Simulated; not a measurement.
# AlSnH3F at 2 levels of theory: results, times and hardware

AlSnH3F has 6 atoms, and is taken here as neutral and with spin multiplicity 2. A run at the CCSD(T)/def2-SVP level (73 basis functions) finished in 26 s, on 1 thread of an Arm Neoverse N1. Every run below took under a minute.

Neighbour distances: Al–Sn 2.74 Å, Al–F 1.67 Å, Sn–H 1.77 to 2.03 Å, Al–H 1.58 to 1.72 Å. Single points, computed with an electronic-structure code. Settings: unrestricted; core potential. Hardware for each run: 1 thread of an Arm Neoverse N1.
- MP2 (def2-TZVPP, 165 functions; 10 frozen orbitals): 14 s; energy −557.19815 hartree, correlation energy −0.64545 hartree
- CCSD(T) (def2-SVP, 73 functions; 10 frozen orbitals): 26 s; energy −556.71803 hartree, correlation energy −0.39097 hartree

No cost ratio is given, since the runs differ in settings.

The CCSD(T)/def2-SVP run was launched with `dft run input.yaml --threads 1 --pin off --max-ram 2610MiB --events-out events.jsonl --progress --plain --runs-dir runs`.

Times are wall-clock times, each measured once on a host shared with other jobs, which makes it rough. The times of the program are those of a development build of December 2026. Unless noted, its times include a search for a lower state from other starts. Results belong to these settings; their convergence is not shown here.
